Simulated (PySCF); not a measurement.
What ωB97X-D and WP04 cost for C4H6F2O2

C4H6F2O2 (SMILES FC1COCOC1F) has 14 atoms, and is taken here as neutral and with spin multiplicity 1. An NMR calculation at the WP04/pcSseg-1 level (166 basis functions) took 40 s in PySCF, on 1 thread of an Intel Xeon at 2.5 GHz.

Neighbour distances: C–F 1.37 to 1.38 Å, C–O 1.37 to 1.41 Å, C–C 1.51 to 1.53 Å, C–H 1.10 to 1.11 Å. NMR calculations, run with PySCF 2.14.0 (with in-house routines). Settings: pcSseg-1 (166 functions); density fitting. Each run used 1 thread of an Intel Xeon at 2.5 GHz.

Method   Mean C shielding (ppm)  Mean H shielding (ppm)  HOMO–LUMO gap (eV)  Wall time  Notes
WP04     84.2                    27.13                   9.10                40 s
ωB97X-D  98.8                    26.73                   13.57               86 s       continuum solvent, chloroform; also field gradients and fields on a grid

No cost ratio is given, since the runs differ in settings.

Times are wall-clock times, each measured once on a shared host, where other jobs can slow it. Results belong to these settings; their convergence is not shown here.
